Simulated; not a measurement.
# CH4B2F2O2: results and run times by method

CH4B2F2O2 (SMILES OBCOB(F)F) has 11 atoms, and is taken here as neutral and with spin multiplicity 1. A run at the CCSD(T)/def2-TZVPP level (273 basis functions) took 8.6 min, on 4 threads of an Arm Neoverse V1. Every run below took under ten minutes.

Neighbour distances include: C–O 1.44 Å, B–F 1.32 Å, B–O 1.34 Å, B–C 1.58 Å. Single points, computed with an electronic-structure code. Hardware for each run: 4 threads of an Arm Neoverse V1.

| Method | Basis | Energy (hartree) | Correlation energy (hartree) | HOMO–LUMO gap (eV) | Dipole (D) | Wall time | Notes |
| --- | --- | --- | --- | --- | --- | --- | --- |
| BLYP-D4 | def2-TZVPP (273 functions) | −440.69335 | – | 6.36 | – | 3.0 s |  |
| revPBE-D4 | def2-TZVPP (273 functions) | −440.62564 | – | 6.36 | – | 2.5 s |  |
| B97M-V | def2-TZVPP (273 functions) | −440.66468 | – | 7.09 | – | 13 s |  |
| r²SCAN-D4 | def2-TZVPP (273 functions) | −440.54937 | – | 7.01 | 0.88 | 6.5 s | also forces |
| HSE06-D4 | def2-TZVPP (273 functions) | −440.27435 | – | 8.05 | – | 4.1 s |  |
| PBE0-D4 | def2-TZVPP (273 functions) | −440.29496 | – | 8.84 | – | 3.8 s |  |
| r²SCAN0-D4 | def2-TZVPP (273 functions) | −440.49627 | – | 9.29 | – | 6.5 s |  |
| B2PLYP | def2-TZVPP (273 functions) | −440.47797 | – | – | – | 8.0 s | 7 frozen orbitals |
| MP2 | def2-QZVPP (519 functions) | −440.04952 | −1.43298 | – | – | 56 s | 7 frozen orbitals |
| RPA@PBE | def2-TZVPP (273 functions) | −440.56112 | −2.04392 | – | – | 8.0 s | 7 frozen orbitals |
| CCSD(T) | def2-TZVPP (273 functions) | −439.98850 | −1.39220 | – | – | 8.6 min | 7 frozen orbitals |

With matching settings and hardware, B2PLYP/def2-TZVPP took about 2.7 times as long as BLYP-D4/def2-TZVPP, RPA@PBE/def2-TZVPP about 2.7 times and CCSD(T)/def2-TZVPP about 170 times. No ratio to BLYP-D4/def2-TZVPP is drawn for r²SCAN-D4/def2-TZVPP or MP2/def2-QZVPP, since the runs differ in settings.

The CCSD(T)/def2-TZVPP run was launched with `dft run in.yaml --threads 4 --pin off --events-out ev --progress --plain --max-ram 10444MiB`.

Each time is the wall time of a single run on a host shared with other jobs, which makes it rough. The times of the program are those of a development build of December 2026. Unless noted, its times include a search for a lower state from other starts. Results belong to these settings; their convergence is not shown here.
